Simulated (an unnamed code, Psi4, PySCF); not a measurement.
What PBE and CCSD(T) cost for CClF3

CClF3 (SMILES FC(F)(F)Cl) has 5 atoms, and is taken here as neutral and with spin multiplicity 1. A run at the CCSD(T)/def2-SVPD level (116 basis functions) took 73 s in the unnamed code, on 1 thread of an Arm Neoverse V1.

Neighbour distances: C–Cl 1.76 Å, C–F 1.32 Å. Single points, computed with the unnamed code.

Method    Basis                      Energy (hartree)  Correlation energy (hartree)  HOMO–LUMO gap (eV)  Wall time  Hardware                          Notes
PBE       def2-SVPD (116 functions)  −796.95796        –                             7.33                8.4 s      1 thread, Arm Neoverse V1
revPBE    def2-SVPD (116 functions)  −797.26846        –                             7.35                8.4 s      1 thread, Arm Neoverse V1
r²SCAN    def2-SVPD (116 functions)  −797.28733        –                             8.05                17 s       1 thread, Arm Neoverse V1
HF        def2-SVPD (116 functions)  −795.28962        –                             16.37               5.1 s      1 thread, Arm Neoverse V1
B3LYP     def2-SVPD (116 functions)  −797.47083        –                             9.33                10 s       1 thread, Arm Neoverse V1
HSE06     def2-SVPD (116 functions)  −796.96695        –                             9.18                11 s       1 thread, Arm Neoverse V1
PBE0      def2-SVPD (116 functions)  −796.98772        –                             9.97                11 s       1 thread, Arm Neoverse V1
PBE-QIDH  def2-SVPD (116 functions)  −796.77038        –                             –                   16 s       1 thread, Arm Neoverse V1         9 frozen orbitals
MP2       def2-SVPD (116 functions)  −796.14745        −0.85783                      –                   6.3 s      1 thread, Arm Neoverse V1         9 frozen orbitals
RPA@PBE   def2-SVPD (116 functions)  −796.50472        −1.26913                      –                   15 s       1 thread, Arm Neoverse V1         9 frozen orbitals
CCSD(T)   def2-SVPD (116 functions)  −796.18921        −0.89959                      –                   73 s       1 thread, Arm Neoverse V1         9 frozen orbitals
CCSD(T)   def2-TZVPP                 −796.98769        −1.14174                      –                   11 s       4 threads, Intel Xeon at 2.7 GHz  9 frozen orbitals
CCSDTQ    STO-3G (29 functions)      −786.23440        −0.13661                      –                   55 s       1 thread, Arm Neoverse N1         9 frozen orbitals; density fitting; low accuracy setting

With matching settings and hardware, HSE06/def2-SVPD took about 1.2 times as long as PBE/def2-SVPD, and PBE-QIDH/def2-SVPD about 1.9 times. No ratio to PBE/def2-SVPD is drawn for the other higher levels, because of different hardware or settings or possibly different loads on the hosts. MP2/def2-SVPD gives 95 % of the correlation energy of CCSD(T)/def2-SVPD.

The geometry is the same as above. Single points, computed with Psi4 1.11. Settings: def2-SVPD (116 functions).

Method      Energy (hartree)  Correlation energy (hartree)  HOMO–LUMO gap (eV)  Dipole (D)  Notes
PBE         −796.95796        –                             7.33                0.25        also forces
r²SCAN      −797.28726        –                             8.05                0.26
HF          −795.28962        –                             16.37               0.54
B3LYP       −797.47083        –                             9.33                0.39
DSD-PBEP86  −796.57944        –                             –                   –           9 frozen orbitals; density fitting for correlation
MP2         −796.14745        −0.85783                      –                   –           9 frozen orbitals
MP3         −796.15592        −0.86630                      –                   –           9 frozen orbitals
CCSD        −796.16588        −0.87626                      –                   –           9 frozen orbitals

MP2 gives 98 % of the correlation energy of CCSD.

Neighbour distances at the start: C–Cl 1.75 Å, C–F 1.35 Å. Geometry optimisations, computed with the unnamed code. Settings: def2-TZVPP. Each run used 4 threads of an Intel Xeon Platinum 8259CL (Cascade Lake).

Method  Energy (hartree)  Correlation energy (hartree)  Dipole (D)  Wall time  Notes
PBE     −797.49595        –                             0.32        10 s
r²SCAN  −797.83397        –                             0.27        15 s
B3LYP   −798.01273        –                             0.41        14 s
MP2     −796.93389        −1.08841                      –           29 s       9 frozen orbitals

No ratio to PBE is drawn for r²SCAN, B3LYP or MP2, because of possibly different numbers of steps.

Neighbour distances: C–Cl 1.76 Å, C–F 1.32 Å. Single points, computed with PySCF 2.14.0. Settings: def2-SVPD (116 functions). Each run used 1 thread of an Intel Xeon at 2.7 GHz.

Method   Energy (hartree)  Correlation energy (hartree)  HOMO–LUMO gap (eV)  Dipole (D)  Notes
PBE      −796.95796        –                             7.33                0.25
r²SCAN   −797.28732        –                             8.05                0.26
B3LYP    −797.47083        –                             9.33                0.39
B2PLYP   −797.06870        –                             –                   –           9 frozen orbitals
CCSD(T)  −796.18921        −0.89959                      –                   –           9 frozen orbitals

The CCSD(T)/def2-SVPD (unnamed code) run was launched with:
    dft run run.yaml --threads 1 --pin off --max-ram 3480MiB --events-out events.jsonl --progress --plain --runs-dir runs

Each time is the wall time of a single run on a host shared with other jobs, which makes it rough. The unnamed code was a development build of December 2026, and later builds may differ in speed. Unless noted, its times include a search for a lower state from other starts. Results belong to these settings; their convergence is not shown here.
